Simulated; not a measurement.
GaN2H at 11 levels of theory: results, times and hardware

GaN2H has 4 atoms, and is taken here as neutral and with spin multiplicity 3, which need not be its ground state. A run at the CCSDT(Q)/cc-pVDZ level (60 basis functions) finished in 2.3 min, on 1 thread of an Arm Neoverse V2. Every run below took under five minutes.

Neighbour distances: Ga–N 1.93 Å, N–N 1.22 Å, N–H 1.03 Å. Single points, computed with an electronic-structure code. Settings: cc-pVDZ (60 functions); unrestricted. Hardware for each run: 1 thread of an Arm Neoverse V2.

Method     Energy (hartree)  Correlation energy (hartree)  Dipole (D)  Wall time  Notes
PBE        −2034.44849       –                             –           1.8 s
r²SCAN     −2034.78543       –                             1.45        4.1 s      also forces
HF         −2032.63285       –                             –           1.6 s
B3LYP      −2034.90731       –                             –           2.2 s
BHLYP      −2034.76197       –                             –           2.4 s
CAM-B3LYP  −2034.92146       –                             –           2.7 s
B2PLYP     −2034.33283       –                             –           3.3 s      16 frozen orbitals
RPA@PBE    −2033.16376       −0.57933                      –           2.8 s      16 frozen orbitals
CCSD(T)    −2033.01745       −0.38461                      –           11 s       16 frozen orbitals; also forces
CCSDT(Q)   −2033.02055       −0.38770                      –           2.3 min    16 frozen orbitals

No ratio to PBE is drawn for the higher levels, because of different settings or searches for a lower state. CCSDT(Q) lies 3.10 millihartree below CCSD(T). The T1 diagnostic reaches 0.048, so coupled cluster is less dependable here than usual.

Another geometry was used too. Neighbour distances: Ga–N 1.94 Å, N–N 1.25 Å, N–H 0.97 Å. The geometry need not be a minimum. Single points, computed with an electronic-structure code. Settings: cc-pVDZ (60 functions); unrestricted. Hardware for each run: 1 thread of an Arm Neoverse V2.

Method  Energy (hartree)  Correlation energy (hartree)  Wall time  Notes
PBE     −2034.44388       –                             1.4 s
MP2     −2032.97012       −0.34068                      1.2 s      16 frozen orbitals

No ratio is drawn from the two times, because of searches for a lower state.

The CCSDT(Q) run was launched with:
    dft run in.yaml --threads 1 --pin off --events-out ev --progress --plain --max-ram 2393MiB

Each time is the wall time of a single run on a shared host, where other jobs can slow it. The program was a development build of December 2026, and later builds may differ in speed. Unless noted, its times include a search for a lower state from other starts. Results belong to these settings; their convergence is not shown here.
